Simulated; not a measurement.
# CHGaOZn: results and run times by method

CHGaOZn has 5 atoms, and is taken here as neutral and with spin multiplicity 1. A run at the r²SCAN-D4/def2-SVP level (96 basis functions) needed 1.3 s, on 2 threads of an AMD EPYC 7R43 (Zen 3). Every run below took under ten seconds.

Neighbour distances: Zn–Ga 2.68 Å, Zn–C 2.22 Å, C–O 1.16 Å. No bond of normal length joins CGaOZn and H, which come within 2.01 Å. Single points, computed with an electronic-structure code. Each one ran with 2 threads of an AMD EPYC 7R43 (Zen 3).

| Method | Basis | Energy (hartree) | Wall time | Notes |
| --- | --- | --- | --- | --- |
| r²SCAN-D4 | def2-SVP (96 functions) | −3817.42746 | 1.3 s | no search from other starts |
| HF | STO-3G (47 functions) | −3769.77642 | 2.9 s |  |

No cost ratio is given, since the runs differ in settings.

The r²SCAN-D4/def2-SVP run was launched with `dft run input.yaml --threads 2 --pin off --max-ram 4350MiB --events-out events.jsonl --progress --plain --runs-dir runs`.

Times are wall-clock times, each measured once on a host shared with other jobs, which makes it rough. The times of the program are those of a development build of December 2026. Unless noted, its times include a search for a lower state from other starts. Results belong to these settings; their convergence is not shown here.
